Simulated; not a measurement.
How long does r²SCAN take for BSnHOCl?

BSnHOCl (SMILES O=[B][SnH][Cl]) has 5 atoms, and is taken here as neutral and with spin multiplicity 2. A run at the r²SCAN-D4/def2-SVP level (77 basis functions) finished in 8.7 s, on 1 thread of an AMD EPYC (Zen 3). Every run below took under ten seconds.

Neighbour distances: Sn–Cl 2.35 Å, B–Sn 2.40 Å, B–O 1.18 Å, Sn–H 1.87 Å. Single points, run with an electronic-structure code. Settings: unrestricted. Each one ran with 1 thread of an AMD EPYC (Zen 3).

Method     Basis                    Energy (hartree)  Wall time  Notes
r²SCAN-D4  def2-SVP (77 functions)  −774.99331        8.7 s      no search from other starts; core potential
HF         STO-3G (47 functions)    −6516.76214       3.0 s

No cost ratio is given, since the runs differ in settings.

The r²SCAN-D4/def2-SVP run was launched with:
    dft run input.yaml --threads 1 --pin off --max-ram 2610MiB --events-out events.jsonl --progress --plain --runs-dir runs

Each time is the wall time of a single run on a host shared with other jobs, which makes it rough. The program was a development build of December 2026, and later builds may differ in speed. Unless noted, its times include a search for a lower state from other starts. The results hold for the settings shown, and need not be converged.
